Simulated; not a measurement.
# Al2SiH5F at 3 levels of theory: results, times and hardware

Al2SiH5F (SMILES [F][Al+][AlH2-][SiH3]) has 9 atoms, and is taken here as neutral and with spin multiplicity 1. A run at the CCSD(T)/def2-SVP level (93 basis functions) took 11 s, on 1 thread of an Intel Xeon at 2.5 GHz (Skylake/Cascade Lake). Every run below took under a minute.

Neighbour distances include: Al–Si 2.49 Å, Al–Al 2.70 Å, Al–F 1.68 Å, Si–H 1.51 Å. Single points, run with an electronic-structure code. Hardware for each run: 1 thread of an Intel Xeon at 2.5 GHz (Skylake/Cascade Lake).
- MP2 (def2-TZVPP, 227 functions; 16 frozen orbitals): 18 s; energy −875.76499 hartree, correlation energy −0.53825 hartree
- CCSD(T) (def2-SVP, 93 functions; 16 frozen orbitals): 11 s; energy −875.30485 hartree, correlation energy −0.48124 hartree

No cost ratio is given, since the runs differ in settings.

Another geometry was used too. Neighbour distances include: Al–Si 2.43 Å, Al–Al 2.59 Å, Al–F 1.66 Å, Si–H 1.48 to 1.49 Å. Single point, computed with an electronic-structure code. Settings: def2-SVP (93 functions); no search from other starts. r²SCAN-D4 took 4.5 s on 1 thread of an Intel Xeon at 2.5 GHz (Skylake/Cascade Lake). Result: energy −876.76445 hartree.

The CCSD(T)/def2-SVP run was launched with `dft run input.yaml --threads 1 --pin off --max-ram 2610MiB --events-out events.jsonl --progress --plain --runs-dir runs`.

Each time is the wall time of a single run on a shared host, where other jobs can slow it. The program was a development build of December 2026, and later builds may differ in speed. Unless noted, its times include a search for a lower state from other starts. The results hold for the settings shown, and need not be converged.
